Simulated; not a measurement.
# The cost of calculations on CH5Si2

CH5Si2 (SMILES [SiH2]=[C][SiH3]) has 8 atoms, and is taken here as neutral and with spin multiplicity 2. A geometry optimisation at the PBE0-D4/6-31G* level (63 basis functions) needed 30 s, on 1 thread of an Arm Neoverse V2.

Neighbour distances: Si–C 1.74 to 1.84 Å, Si–H 1.46 to 1.47 Å. Single points, computed with an electronic-structure code. Settings: unrestricted. Hardware for each run: 1 thread of an Arm Neoverse V2.
- r²SCAN-D4 (def2-SVP, 75 functions; no search from other starts): 3.3 s; energy −619.67144 hartree
- HF (STO-3G, 28 functions): 0.24 s; energy −611.38725 hartree

No cost ratio is given, since the runs differ in settings. ⟨S²⟩ of the unrestricted determinant reaches 1.50, against 0.75 for a pure spin state.

Neighbour distances at the start: Si–C 1.74 to 1.84 Å, Si–H 1.46 to 1.47 Å. Geometry optimisation, run with an electronic-structure code. Settings: 6-31G* (63 functions); unrestricted. PBE0-D4 took 30 s on 1 thread of an Arm Neoverse V2. Result: energy −619.63705 hartree, dipole 1.36 D.

The PBE0-D4/6-31G* run was launched with `dft run input.yaml --threads 1 --pin off --max-ram 2048MiB --backend cpu --events-out ev --progress --plain --runs-dir out`.

Each time is the wall time of a single run on a host shared with other jobs, which makes it rough. The times of the program are those of a development build of December 2026. Unless noted, its times include a search for a lower state from other starts. The results hold for the settings shown, and need not be converged.
